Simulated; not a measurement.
# Timings for B8P8H22: PBE, PBE0 and more

B8P8H22 has 38 atoms, and is taken here as neutral and with spin multiplicity 1. A run at the PBE0-D4/def2-TZVP level (676 basis functions) took 95 s, on one NVIDIA H100 GPU and 2 threads of an AMD EPYC 7R13 (Zen 3), building on an earlier run.

Neighbour distances: B–P 1.95 to 1.99 Å, P–H 1.43 Å, B–H 1.22 to 1.23 Å. Single points, computed with an electronic-structure code. Settings: def2-TZVP (676 functions); no search from other starts; density fitting; started from an earlier run. Hardware for each run: one NVIDIA H100 GPU and 2 threads of an AMD EPYC 7R13 (Zen 3).
- PBE-D4: 8.0 s; energy −2941.73500 hartree, HOMO–LUMO gap 4.39 eV
- r²SCAN-D4 (also forces): 13 s; energy −2942.96974 hartree, HOMO–LUMO gap 4.83 eV, dipole 0.52 D
- PBE0-D4: 95 s; energy −2942.04997 hartree, HOMO–LUMO gap 6.21 eV

No ratio to PBE-D4 is drawn for r²SCAN-D4 or PBE0-D4, because of different settings or a start from an earlier run.

The PBE0-D4 run was launched with `dft run in.yaml --threads 2 --pin off --events-out ev --progress --plain --max-ram 32768MiB --backend cuda --devices 0, --max-vram 18GiB`.

Each time is the wall time of a single run on a shared host, where other jobs can slow it. Other jobs may have used the GPU too. The program was a development build of December 2026, and later builds may differ in speed. The results hold for the settings shown, and need not be converged.
